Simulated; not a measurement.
What HF and r²SCAN cost for C5H6BN

C5H6BN (SMILES BC(C=C)=CC#N) has 13 atoms, and is taken here as neutral and with spin multiplicity 1. A run at the r²SCAN-D4/def2-SVP level (128 basis functions) took 1.3 s, on 2 threads of an Intel Xeon 6975P-C (Granite Rapids). Every run below took under ten seconds.

Neighbour distances include: C–N 1.15 Å, C–C 1.33 to 1.46 Å, B–C 1.55 Å, C–H 1.08 Å. Single points, run with an electronic-structure code. Each one ran with 2 threads of an Intel Xeon 6975P-C (Granite Rapids).

Method     Basis                     Energy (hartree)  HOMO–LUMO gap (eV)  Wall time  Notes
r²SCAN-D4  def2-SVP (128 functions)  −273.28516        3.08                1.3 s      no search from other starts
HF         STO-3G (41 functions)     −268.51533        –                   0.16 s

No ratio is drawn from the two times, since the runs differ in settings.

The r²SCAN-D4/def2-SVP run was launched with:
    dft run input.yaml --threads 2 --pin off --max-ram 5220MiB --events-out events.jsonl --progress --plain --runs-dir runs

Times are wall-clock times, each measured once on a host shared with other jobs, which makes it rough. The times of the program are those of a development build of December 2026. Unless noted, its times include a search for a lower state from other starts. Results belong to these settings; their convergence is not shown here.
